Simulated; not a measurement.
# BaZrF6 at 2 levels of theory: results, times and hardware

The system is a crystal of composition BaZrF6. A relaxation of cell and atoms at the r²SCAN+rVV10 level (8 atoms, 6×6×4 k mesh) took 34 s, on 4 threads of an Arm Neoverse V1. Every run below took under a minute.

Starting cell: 8 atoms, space group P4/mmm, edges of 3.555, 3.555 and 7.462 Å, angles of 90°, 11.79 Å³ per atom. Relaxation of cell and atoms, computed with an electronic-structure code. Further output: fields on a grid. Settings: plane waves to 500 eV with PAW; a 6×6×4 k mesh; no spin polarisation. r²SCAN+rVV10 took 34 s on 4 threads of an Arm Neoverse V1. Result: relaxed volume 11.80 Å³/atom, gap 2.71 eV.

Starting cell: 8 atoms, space group P4/mmm, edges of 3.768, 3.768 and 8.389 Å, angles of 90°, 14.89 Å³ per atom. Relaxation of cell and atoms, computed with an electronic-structure code. Settings: plane waves to 420 eV with PAW; a 6×6×4 k mesh; no spin polarisation. PBEsol took 28 s on 4 threads of an Intel Xeon Platinum 8259CL (Cascade Lake). Result: relaxed volume 11.55 Å³/atom, gap 2.50 eV.

The r²SCAN+rVV10 run was launched with `dft run input.yaml --threads 4 --pin off --max-ram 4608MiB --backend cpu --events-out ev --progress --plain --runs-dir out`.

Times are wall-clock times, each measured once on a host shared with other jobs, which makes it rough. The program was a development build of December 2026, and later builds may differ in speed. Gaps are read on the k mesh, which can miss the band edges. Results belong to these settings; their convergence is not shown here.
